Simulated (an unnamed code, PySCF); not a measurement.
# The cost of calculations on C2H5BS

C2H5BS (SMILES B1CSC1) has 9 atoms, and is taken here as neutral and with spin multiplicity 3, which need not be its ground state. A run at the B2PLYP/ANO-RCC-VDZP level (85 basis functions) finished in 49 s in PySCF, on 1 thread of an Arm Neoverse V2.

Neighbour distances: C–S 1.83 Å, B–C 1.57 Å, C–H 1.09 Å, B–H 1.20 Å. Single point, run with the unnamed code. Settings: def2-SVP (85 functions); unrestricted; revPBE0. Result: energy −501.77998 hartree.

Neighbour distances: C–S 1.83 Å, B–C 1.57 Å, C–H 1.09 Å, B–H 1.20 Å. Single point, computed with PySCF 2.14.0. Settings: ANO-RCC-VDZP (85 functions); unrestricted; sfX2C. B2PLYP (8 frozen orbitals) took 49 s on 1 thread of an Arm Neoverse V2. Result: energy −502.98721 hartree.

The B2PLYP/ANO-RCC-VDZP run was launched with `OMP_NUM_THREADS=1 python job.py`.

Each time is the wall time of a single run on a shared host, where other jobs can slow it. The unnamed code was a development build of December 2026. Results belong to these settings; their convergence is not shown here.
